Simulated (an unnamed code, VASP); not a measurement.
# Sc: results and run times by method

The system is a crystal of composition Sc. A run at the HSE06 level (1 atom, 6×6×6 k mesh) finished in 8.2 s in the unnamed code, on 2 threads of an Arm Neoverse V2.

Cell: 1 atom, space group I4/mmm, edges of 3.210 Å, angles of 106.6°, 106.6° and 115.3°, 25.25 Å³ per atom. Single points with forces and stress, computed with the unnamed code. Settings: no spin polarisation.

| Method | Basis | k mesh | Gap (eV) | Pressure (GPa) | Wall time | Hardware | Notes |
| --- | --- | --- | --- | --- | --- | --- | --- |
| PBE | PAW, 420 eV | 10×10×10 | none | −0.8 | 1.9 s | 1 thread, Intel Xeon at 2.3 GHz | also fields on a grid |
| r²SCAN+rVV10+U | PAW (JTH), 1350 eV | 10×10×10 | none | 29.2 | 26 s | 1 thread, Intel Xeon Platinum 8488C (Sapphire Rapids) | U = 8 eV on Sc |
| HSE06 | PAW, 420 eV | 6×6×6 | none | 0.4 | 8.2 s | 2 threads, Arm Neoverse V2 | also DOS |
| PBE0 | PAW, 420 eV | 6×6×6 | none | 0.2 | 10 s | 2 threads, Arm Neoverse V2 | also DOS |
| PBEsol0 | PAW, 420 eV | 5×5×5 | none | −0.9 | 14 s | 2 threads, Arm Neoverse V1 | also fields on a grid |

No ratio to PBE is drawn for the higher levels, since the runs differ in hardware and settings.

The starting cell is the same as above. Relaxations of cell and atoms, run with VASP 6.6.1. Settings: a 22×22×22 k mesh; no spin polarisation.

| Method | Basis | Relaxed volume (Å³/atom) | Gap (eV) |
| --- | --- | --- | --- |
| PBEsol | PAW (Sc_sv), 500 eV | 23.87 | none |
| r²SCAN | PAW (Sc_sv), 550 eV | 25.20 | none |

The HSE06 run was launched with `dft run input.yaml --threads 2 --pin off --max-ram 5632MiB --backend cpu --events-out ev --progress --plain --runs-dir out`.

Each time is the wall time of a single run on a host shared with other jobs, which makes it rough. The unnamed code was a development build of December 2026, and later builds may differ in speed. The 5×5×5 mesh is coarse, and a denser one would cost more. Results belong to these settings; their convergence is not shown here.
